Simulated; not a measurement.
# CB3: results and run times by method

CB3 has 4 atoms, and is taken here as neutral and with spin multiplicity 2. A run at the RPA@PBE/def2-TZVP level (124 basis functions) finished in 1.1 s, on 4 threads of an Arm Neoverse V2, building on an earlier run.

Neighbour distances: B–C 1.42 Å, B–B 1.65 to 1.81 Å. Single points, computed with an electronic-structure code. Settings: def2-TZVP (124 functions); unrestricted; started from an earlier run. Each run used 4 threads of an Arm Neoverse V2.

| Method | Energy (hartree) | Correlation energy (hartree) | Dipole (D) | Wall time | Notes |
| --- | --- | --- | --- | --- | --- |
| BLYP-D4 | −112.38168 | – | – | 0.80 s | no search from other starts |
| PBE-D4 | −112.24980 | – | 0.23 | 0.90 s | no search from other starts; also forces |
| r²SCAN-D4 | −112.34426 | – | – | 1.6 s | no search from other starts |
| HF | −111.69658 | – | – | 0.35 s | no search from other starts |
| PBE0-D4 | −112.25615 | – | – | 1.6 s |  |
| r²SCAN0-D4 | −112.32953 | – | – | 1.6 s | no search from other starts |
| ωB97X-V | −112.36705 | – | – | 5.5 s | no search from other starts |
| PBE-QIDH | −112.21649 | – | – | 1.1 s | 4 frozen orbitals; no search from other starts |
| MP2 | −112.04131 | −0.34473 | – | 0.45 s | 4 frozen orbitals; no search from other starts |
| RPA@PBE | −112.31117 | −0.67504 | – | 1.1 s | 4 frozen orbitals; no search from other starts |

No ratio to PBE-D4 is drawn for the higher levels, since the runs differ in settings. ⟨S²⟩ of the unrestricted determinant reaches 1.68, against 0.75 for a pure spin state.

The RPA@PBE run was launched with `dft run in.yaml --threads 4 --pin off --events-out ev --progress --plain --max-ram 3916MiB`.

Times are wall-clock times, each measured once on a host shared with other jobs, which makes it rough. The program was a development build of December 2026, and later builds may differ in speed. Unless noted, its times include a search for a lower state from other starts. The results hold for the settings shown, and need not be converged.
